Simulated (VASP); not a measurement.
# How long does r²SCAN take for Ca2Mn2Ir2Pt?

The system is a supercell of composition Ca2Mn2Ir2Pt. A run at the r²SCAN level (7 atoms, 4×4×3 shifted k mesh) finished in 25 min in VASP, with 1 MPI rank on an AMD EPYC (Zen 3).

Cell: 7 atoms, edges of 4.602, 4.208 and 7.342 Å, angles of 90°, 88.5° and 88.8°, 20.30 Å³ per atom. Single points with forces, stress and populations, computed with VASP 6.6.1. Settings: a 4×4×3 shifted k mesh; spin-polarised.
- PBE (plane waves to 400 eV with PAW (Ca_sv, Ir, Mn_pv, Pt)): 4.1 min with 1 MPI rank on an Intel Xeon; no gap, pressure −1.5 GPa, largest force 4.316 eV/Å, net moment 8.56 μB
- r²SCAN (plane waves to 440 eV with PAW (Ca_sv, Ir, Mn_pv, Pt)): 25 min with 1 MPI rank on an AMD EPYC (Zen 3); no gap, pressure −1.4 GPa, largest force 4.855 eV/Å, net moment 9.52 μB

No cost ratio is given, since the runs differ in hardware and settings. The forces show that the atoms are well away from equilibrium. The time of r²SCAN includes a first step with PBE, which took 8.5 min.

Each step of the r²SCAN run was launched with `mpirun -np 1 vasp_std > vasp.out`.

Each time is the wall time of a single run on a host shared with other jobs, which makes it rough. Results belong to these settings; their convergence is not shown here.
